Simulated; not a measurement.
# The cost of calculations on CuAl3

The system is a crystal of composition CuAl3. A relaxation of cell and atoms at the r²SCAN level (4 atoms, 12×12×12 k mesh) finished in 22 s, on 1 thread of an Intel Xeon 6975P-C (Granite Rapids). Every run below took under a minute.

Starting cell: 4 atoms, space group Fm-3m, edges of 4.444 Å, angles of 60°, 15.51 Å³ per atom. Relaxation of cell and atoms, computed with an electronic-structure code. Settings: plane waves to 500 eV with PAW; a 12×12×12 k mesh; no spin polarisation. r²SCAN took 22 s on 1 thread of an Intel Xeon 6975P-C (Granite Rapids). Result: relaxed volume 14.88 Å³/atom, no gap.

Starting cell: 4 atoms, space group Fm-3m, edges of 4.313 Å, angles of 60°, 14.19 Å³ per atom. Relaxation of cell and atoms, run with an electronic-structure code. Settings: plane waves to 420 eV with PAW; a 6×6×6 k mesh; no spin polarisation. PBE took 3.0 s on 1 thread of an Intel Xeon 6975P-C (Granite Rapids). Result: relaxed volume 15.48 Å³/atom, no gap.

The r²SCAN run was launched with `dft run input.yaml --threads 1 --pin off --max-ram 2560MiB --backend cpu --events-out ev --progress --plain --runs-dir out`.

Each time is the wall time of a single run on a shared host, where other jobs can slow it. The program was a development build of December 2026, and later builds may differ in speed. Results belong to these settings; their convergence is not shown here.
